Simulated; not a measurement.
# How long does CCSD(T) take for Nb2S3?

Nb2S3 has 5 atoms, and is taken here as neutral and with spin multiplicity 1. A run at the CCSD(T)/def2-TZVP level (191 basis functions) needed 2.7 min, on 4 threads of an Arm Neoverse V2, building on an earlier run.

Neighbour distances: Nb–Nb 2.28 Å, Nb–S 2.40 to 2.43 Å. Single points, computed with an electronic-structure code. Settings: no search from other starts. Each one ran with 4 threads of an Arm Neoverse V2.

| Method | Basis | Energy (hartree) | Correlation energy (hartree) | HOMO–LUMO gap (eV) | Dipole (D) | Wall time | Notes |
| --- | --- | --- | --- | --- | --- | --- | --- |
| PBE-D4 | def2-TZVP (191 functions) | −1308.31115 | – | 0.31 | 1.58 | 3.0 s | core potential; started from an earlier run; also forces |
| revPBE-D4 | def2-TZVP (191 functions) | −1308.66124 | – | 0.33 | – | 2.4 s | core potential; started from an earlier run |
| r²SCAN-D4 | def2-TZVP (191 functions) | −1308.73034 | – | 0.48 | – | 6.5 s | core potential; started from an earlier run |
| HF | STO-3G (81 functions) | −8611.72803 | – | 7.94 | – | 1.6 s |  |
| PBE0-D4 | def2-TZVP (191 functions) | −1308.30323 | – | 1.92 | – | 6.0 s | core potential; started from an earlier run |
| r²SCANh-D4 | def2-TZVP (191 functions) | −1308.67719 | – | 1.10 | – | 7.5 s | core potential; started from an earlier run |
| ωB97M-V | def2-mTZVP (132 functions) | −1308.42408 | – | – | – | 9.5 s | core potential |
| B2PLYP | def2-TZVP (191 functions) | −1308.18774 | – | – | – | 6.5 s | 15 frozen orbitals; core potential; started from an earlier run |
| RPA@PBE | def2-TZVP (191 functions) | −1307.29570 | −1.94805 | – | – | 10 s | 15 frozen orbitals; core potential; started from an earlier run |
| CCSD(T) | def2-TZVP (191 functions) | −1306.85146 | −1.40514 | – | – | 2.7 min | 15 frozen orbitals; core potential; started from an earlier run |

No ratio to PBE-D4/def2-TZVP is drawn for the higher levels, since the runs differ in settings. The T1 diagnostic reaches 0.053, so coupled cluster is less dependable here than usual.

The CCSD(T)/def2-TZVP run was launched with `dft run in.yaml --threads 4 --pin off --events-out ev --progress --plain --max-ram 4787MiB`.

Each time is the wall time of a single run on a host shared with other jobs, which makes it rough. The times of the program are those of a development build of December 2026. The results hold for the settings shown, and need not be converged.
